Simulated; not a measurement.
# Timings for CH3GaSi: r²SCAN, CCSD(T) and more

CH3GaSi (SMILES [CH2]1[SiH-][Ga]1) has 6 atoms, and is taken here with a charge of −1 and with spin multiplicity 2. A run at the CCSD(T)/def2-SVPD level (106 basis functions) needed 24 s, on 2 threads of an Intel Xeon Platinum 8375C (Ice Lake). Every run below took under a minute.

Neighbour distances include: Ga–Si 2.65 Å, Ga–C 2.15 Å, Si–C 1.88 Å, Si–H 1.56 Å. Single points, run with an electronic-structure code. Settings: unrestricted. Each one ran with 2 threads of an Intel Xeon Platinum 8375C (Ice Lake).
- PBE0 (def2-TZVPD, 161 functions; also forces): 7.5 s; energy −2253.82869 hartree
- MP2 (def2-TZVPPD, 190 functions; 15 frozen orbitals): 9.9 s; energy −2252.27373 hartree, correlation energy −0.50760 hartree
- CCSD(T) (def2-SVPD, 106 functions; 15 frozen orbitals): 24 s; energy −2251.87596 hartree, correlation energy −0.50167 hartree

No ratio to PBE0/def2-TZVPD is drawn for MP2/def2-TZVPPD or CCSD(T)/def2-SVPD, since the runs differ in settings. The highest filled level lies above zero in at least one run, where the extra charge is then held only by the finite basis.

Another geometry was used too. Neighbour distances include: Ga–Si 2.44 Å, Ga–C 2.10 Å, Si–C 1.94 Å, Si–H 1.52 Å. Single point, computed with an electronic-structure code. Settings: def2-SVPD (106 functions); unrestricted; no search from other starts. r²SCAN-D4 took 3.3 s on 2 threads of an Intel Xeon Platinum 8375C (Ice Lake). Result: energy −2253.79666 hartree.

The highest filled level lies above zero in at least one run, where the extra charge is then held only by the finite basis.

The CCSD(T)/def2-SVPD run was launched with `dft run input.yaml --threads 2 --pin off --max-ram 4350MiB --events-out events.jsonl --progress --plain --runs-dir runs`.

Times are wall-clock times, each measured once on a shared host, where other jobs can slow it. The times of the program are those of a development build of December 2026. Unless noted, its times include a search for a lower state from other starts. Results belong to these settings; their convergence is not shown here.
